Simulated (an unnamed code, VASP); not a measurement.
Hf4Si12C12 at 2 levels of theory: results, times and hardware

The system is an interface cell of composition Hf4Si12C12. A relaxation of the atoms and part of the cell at the r²SCAN level (28 atoms, 12×12×1 k mesh) finished in 6.9 min in the unnamed code, on 8 threads of an Intel Xeon at 2.7 GHz.

Cell: 28 atoms, edges of 3.095, 3.095 and 41.059 Å, angles of 90°, 90° and 120°. Single point with forces and stress, run with VASP 6.6.1. Settings: plane waves to 520 eV with PAW (C, Hf_pv, Si); a 12×12×1 k mesh; no spin polarisation; PBE. Result: no gap, largest force 0.021 eV/Å.

A busy host probably lengthened the run of PBE.

Another structure of this composition, at the start: 28 atoms, edges of 3.078, 3.078 and 41.009 Å, angles of 90°, 90° and 120°. Relaxation of the atoms and part of the cell, run with the unnamed code. Further output: populations and fields on a grid. Settings: plane waves to 500 eV with PAW; a 12×12×1 k mesh; no spin polarisation. r²SCAN took 6.9 min on 8 threads of an Intel Xeon at 2.7 GHz. Result: no gap.

The r²SCAN run was launched with:
    dft run input.yaml --threads 8 --pin off --max-ram 20480MiB --backend cpu --events-out ev --progress --plain --runs-dir out

Each time is the wall time of a single run on a host shared with other jobs, which makes it rough. The times of the unnamed code are those of a development build of December 2026. The results hold for the settings shown, and need not be converged.
